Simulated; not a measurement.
# Timings for C4H7Li: HF and r²SCAN

C4H7Li (SMILES [Li][C](=C)CC) has 12 atoms, and is taken here as neutral and with spin multiplicity 1. A run at the r²SCAN-D4/def2-SVP level (100 basis functions) finished in 1.9 s, on 2 threads of an Arm Neoverse V2. Every run below took under ten seconds.

Neighbour distances: C–C 1.33 to 1.52 Å, Li–C 1.89 Å, C–H 1.09 to 1.10 Å. Single points, computed with an electronic-structure code. Each one ran with 2 threads of an Arm Neoverse V2.

| Method | Basis | Energy (hartree) | Wall time | Notes |
| --- | --- | --- | --- | --- |
| r²SCAN-D4 | def2-SVP (100 functions) | −163.87201 | 1.9 s | no search from other starts |
| HF | STO-3G (32 functions) | −160.95420 | 0.12 s |  |

No ratio is drawn from the two times, since the runs differ in settings.

The r²SCAN-D4/def2-SVP run was launched with `dft run input.yaml --threads 2 --pin off --max-ram 4350MiB --events-out events.jsonl --progress --plain --runs-dir runs`.

Times are wall-clock times, each measured once on a host shared with other jobs, which makes it rough. The times of the program are those of a development build of December 2026. Unless noted, its times include a search for a lower state from other starts. Results belong to these settings; their convergence is not shown here.
